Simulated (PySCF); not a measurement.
# What KT2 and PBE0 cost for C7H7BF3N

C7H7BF3N (SMILES FC(F)=C(F)[BH2-][n+]1ccccc1) has 19 atoms, and is taken here as neutral and with spin multiplicity 1. An NMR calculation at the PBE0/pcSseg-1 level (239 basis functions) took 48 s in PySCF, on 1 thread of an Arm Neoverse V1.

Neighbour distances include: C–F 1.32 to 1.35 Å, C–N 1.34 Å, C–C 1.33 to 1.39 Å, B–N 1.60 Å. NMR calculations, run with PySCF 2.14.0 (with in-house routines). Settings: density fitting. Each run used 1 thread of an Arm Neoverse V1.
- KT2 (pcSseg-2, 530 functions): 4.9 min; mean C shielding 40.4 ppm, mean H shielding 24.47 ppm, HOMO–LUMO gap 1.83 eV
- PBE0 (pcSseg-1, 239 functions; continuum solvent, methanol): 48 s; mean C shielding 35.9 ppm, mean H shielding 24.29 ppm, HOMO–LUMO gap 4.74 eV

No ratio is drawn from the two times, since the runs differ in settings.

Each time is the wall time of a single run on a host shared with other jobs, which makes it rough. Results belong to these settings; their convergence is not shown here.
